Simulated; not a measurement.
The cost of calculations on C2H3GeN

C2H3GeN (SMILES [H][Ge-]=[CH]C#[NH+]) has 7 atoms, and is taken here as neutral and with spin multiplicity 1. A run at the r²SCAN-D4/def2-SVP level (89 basis functions) took 1.3 s, on 2 threads of an Arm Neoverse V2. Every run below took under ten seconds.

Neighbour distances include: Ge–C 1.98 Å, C–N 1.21 Å, C–C 1.30 Å, Ge–H 1.63 Å. Single points, run with an electronic-structure code. Hardware for each run: 2 threads of an Arm Neoverse V2.

Method     Basis                    Energy (hartree)  Wall time  Notes
r²SCAN-D4  def2-SVP (89 functions)  −2209.25019       1.3 s      no search from other starts
HF         STO-3G (36 functions)    −2181.88992       0.12 s

No ratio is drawn from the two times, since the runs differ in settings.

The r²SCAN-D4/def2-SVP run was launched with:
    dft run input.yaml --threads 2 --pin off --max-ram 4350MiB --events-out events.jsonl --progress --plain --runs-dir runs

Times are wall-clock times, each measured once on a shared host, where other jobs can slow it. The times of the program are those of a development build of December 2026. Unless noted, its times include a search for a lower state from other starts. Results belong to these settings; their convergence is not shown here.
